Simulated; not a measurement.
# The cost of calculations on C6H8SSi

C6H8SSi (SMILES C=Cc1csc([SiH3])c1) has 16 atoms, and is taken here as neutral and with spin multiplicity 1. A run at the CCSD(T)/def2-SVP level (160 basis functions) finished in 50 s, on 4 threads of an Arm Neoverse V1.

Neighbour distances include: C–S 1.72 to 1.75 Å, Si–C 1.87 Å, C–C 1.35 to 1.46 Å, Si–H 1.50 Å. Single points, run with an electronic-structure code. Each run used 4 threads of an Arm Neoverse V1.
- MP2 (def2-TZVPP, 382 functions; 16 frozen orbitals): 16 s; energy −919.65424 hartree, correlation energy −1.25754 hartree
- CCSD(T) (def2-SVP, 160 functions; 16 frozen orbitals): 50 s; energy −919.03849 hartree, correlation energy −1.13738 hartree

No ratio is drawn from the two times, since the runs differ in settings.

Another geometry was used too. Neighbour distances include: C–S 1.71 to 1.74 Å, Si–C 1.87 Å, C–C 1.33 to 1.45 Å, Si–H 1.46 Å. Single point, run with an electronic-structure code. Settings: def2-SVP (160 functions); no search from other starts. r²SCAN-D4 took 2.8 s on 4 threads of an Arm Neoverse V1. Result: energy −920.52835 hartree.

The CCSD(T)/def2-SVP run was launched with `dft run input.yaml --threads 4 --pin off --max-ram 7830MiB --events-out events.jsonl --progress --plain --runs-dir runs`.

Each time is the wall time of a single run on a shared host, where other jobs can slow it. The times of the program are those of a development build of December 2026. Unless noted, its times include a search for a lower state from other starts. The results hold for the settings shown, and need not be converged.
